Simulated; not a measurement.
# Timings for CH4MgO2: PBE and PBE0

CH4MgO2 has 8 atoms, and is taken here as neutral and with spin multiplicity 1. A geometry optimisation at the PBE0/def2-SVP level (80 basis functions) needed 53 s, on one NVIDIA H100 GPU and 1 thread of an AMD EPYC 7R13 (Zen 3). Every run below took under a minute.

Neighbour distances at the start include: Mg–O 1.96 to 2.00 Å, Mg–C 2.65 Å, C–O 1.33 Å, O–H 1.03 Å. Geometry optimisations, run with an electronic-structure code. Settings: def2-SVP (80 functions).
- PBE-D4: 16 s on 2 threads of an AMD EPYC 7R13 (Zen 3); energy −390.55189 hartree, dipole 1.03 D
- PBE0: 53 s on one NVIDIA H100 GPU and 1 thread of an AMD EPYC 7R13 (Zen 3); energy −390.57416 hartree, dipole 0.67 D

No cost ratio is given, since the runs differ in hardware and settings.

The PBE0 run was launched with `dft run in.yaml --threads 1 --pin off --events-out ev --progress --plain --max-ram 16896MiB --backend cuda --devices 0, --max-vram 18GiB`.

Times are wall-clock times, each measured once on a host shared with other jobs, which makes it rough. Other jobs may have used the GPU too. The times of the program are those of a development build of December 2026. Unless noted, its times include a search for a lower state from other starts. The results hold for the settings shown, and need not be converged.
